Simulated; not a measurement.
# C5H7Cl3: results and run times by method

C5H7Cl3 (SMILES ClC(Cl)C1CCC1Cl) has 15 atoms, and is taken here as neutral and with spin multiplicity 1. A run at the r²SCAN-D4/def2-SVP level (159 basis functions) took 2.1 s, on 4 threads of an Arm Neoverse V2. Every run below took under ten seconds.

Neighbour distances: C–Cl 1.77 to 1.78 Å, C–C 1.52 to 1.54 Å, C–H 1.09 Å. Single points, run with an electronic-structure code. Hardware for each run: 4 threads of an Arm Neoverse V2.

| Method | Basis | Energy (hartree) | Wall time | Notes |
| --- | --- | --- | --- | --- |
| r²SCAN-D4 | def2-SVP (159 functions) | −1574.54421 | 2.1 s | no search from other starts |
| HF | STO-3G (59 functions) | −1554.84193 | 0.24 s |  |

No ratio is drawn from the two times, since the runs differ in settings.

The r²SCAN-D4/def2-SVP run was launched with `dft run input.yaml --threads 4 --pin off --max-ram 7830MiB --events-out events.jsonl --progress --plain --runs-dir runs`.

Each time is the wall time of a single run on a shared host, where other jobs can slow it. The program was a development build of December 2026, and later builds may differ in speed. Unless noted, its times include a search for a lower state from other starts. The results hold for the settings shown, and need not be converged.
